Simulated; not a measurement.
# What PBE and HSE06 cost for CdZnO2

The system is a crystal of composition CdZnO2. A run at the HSE06 level (8 atoms, 6×4×6 k mesh) took 2.6 min, on 8 threads of an AMD EPYC 7R43 (Zen 3). Every run below took under five minutes.

Cell: 8 atoms, space group Cm, edges of 3.384, 5.966 and 6.398 Å, angles of 116.8°, 105.3° and 90°, 13.77 Å³ per atom. Single points with forces and stress, computed with an electronic-structure code. Settings: no spin polarisation.

| Method | Basis | k mesh | Gap (eV) | Pressure (GPa) | Largest force (eV/Å) | Wall time | Hardware | Notes |
| --- | --- | --- | --- | --- | --- | --- | --- | --- |
| PBEsol | PAW (an earlier set), 420 eV | 6×4×6 | none | 0.0 | 0.001 | 12 s | 3 threads, Intel Xeon at 2.3 GHz |  |
| r²SCAN | PAW (an earlier set), 500 eV | 12×8×12 | 0.48 | 1.0 | 0.057 | 54 s | 4 threads, Intel Xeon 6975P-C (Granite Rapids) |  |
| HSE06 | PAW (an earlier set), 420 eV | 6×4×6 | 1.56 | 1.7 | 0.163 | 2.6 min | 8 threads, AMD EPYC 7R43 (Zen 3) | also bands on a path |

No ratio to PBEsol is drawn for r²SCAN or HSE06, since the runs differ in hardware and settings. HSE06 gives a gap of 1.56 eV where PBEsol gives none.

Starting cell: 8 atoms, space group Cm, edges of 3.455, 5.984 and 6.523 Å, angles of 117.3°, 105.4° and 90°, 14.30 Å³ per atom. Relaxations of cell and atoms, run with an electronic-structure code. Settings: a 6×6×6 k mesh; no spin polarisation.

| Method | Basis | Relaxed volume (Å³/atom) | Gap (eV) | Wall time | Hardware |
| --- | --- | --- | --- | --- | --- |
| PBE | PAW (an earlier set), 420 eV | 14.44 | 0.10 | 22 s | 4 threads, AMD EPYC 9R45 (Zen 5) |
| r²SCAN | PAW (an earlier set), 500 eV | 13.88 | 0.47 | 65 s | 8 threads, Intel Xeon Platinum 8259CL (Cascade Lake) |

No cost ratio is given, since the runs differ in hardware and settings.

The HSE06 run was launched with `dft run input.yaml --threads 8 --pin off --max-ram 22528MiB --backend cpu --events-out ev --progress --plain --runs-dir out`.

Times are wall-clock times, each measured once on a shared host, where other jobs can slow it. The times of the program are those of a development build of December 2026. Gaps are read on the k mesh, which can miss the band edges. Results belong to these settings; their convergence is not shown here.
